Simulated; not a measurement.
# The cost of calculations on GaSiH3O

GaSiH3O (SMILES [SiH3][O][Ga]) has 6 atoms, and is taken here as neutral and with spin multiplicity 1. A run at the CCSD(T)/def2-TZVPP level (163 basis functions) took 30 s, on 2 threads of an Arm Neoverse V2.

Neighbour distances: Ga–O 1.83 Å, Si–O 1.67 Å, Si–H 1.51 Å. Single points, computed with an electronic-structure code. Each one ran with 2 threads of an Arm Neoverse V2.
- PBE0 (def2-TZVPD, 164 functions; also forces): 3.6 s; energy −2291.03152 hartree, HOMO–LUMO gap 6.37 eV, dipole 1.56 D
- CCSD(T) (def2-TZVPP, 163 functions; 15 frozen orbitals): 30 s; energy −2289.52747 hartree, correlation energy −0.60461 hartree

No cost ratio is given, since the runs differ in settings.

Another geometry was used too. Neighbour distances: Ga–O 1.80 Å, Si–O 1.62 Å, Si–H 1.47 Å. Single point, computed with an electronic-structure code. Settings: def2-SVP (79 functions); no search from other starts. r²SCAN-D4 took 0.98 s on 2 threads of an Arm Neoverse V2. Result: energy −2290.97032 hartree.

The CCSD(T)/def2-TZVPP run was launched with `dft run input.yaml --threads 2 --pin off --max-ram 4350MiB --events-out events.jsonl --progress --plain --runs-dir runs`.

Times are wall-clock times, each measured once on a host shared with other jobs, which makes it rough. The program was a development build of December 2026, and later builds may differ in speed. Unless noted, its times include a search for a lower state from other starts. Results belong to these settings; their convergence is not shown here.
